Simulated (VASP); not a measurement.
# How long does r²SCAN take for VCrC2?

The system is a crystal of composition VCrC2. A relaxation of cell and atoms at the r²SCAN level (4 atoms, 8×8×8 k mesh) needed 72 min in VASP, with 1 MPI rank on an Intel Xeon 6975P-C (Granite Rapids).

Starting cell: 4 atoms, space group R-3m, edges of 5.031 Å, angles of 33.8°, 8.76 Å³ per atom. Relaxations of cell and atoms, computed with VASP 6.6.1. Further output: populations. Settings: plane waves to 600 eV with PAW (C, Cr_pv, V_sv); spin-polarised.

| Method | k mesh | Relaxed volume (Å³/atom) | Gap (eV) | Wall time | Hardware |
| --- | --- | --- | --- | --- | --- |
| PBEsol | 11×11×11 | 8.44 | none | 36 min | 1 MPI rank, AMD EPYC (Zen 5) |
| r²SCAN | 8×8×8 | 8.61 | none | 72 min | 1 MPI rank, Intel Xeon 6975P-C (Granite Rapids) |

No cost ratio is given, since the runs differ in hardware and settings.

The r²SCAN run was launched with `mpirun -np 1 vasp_std > vasp.out`.

Times are wall-clock times, each measured once on a host shared with other jobs, which makes it rough. Some runs may not have reached the lowest state. The results hold for the settings shown, and need not be converged.
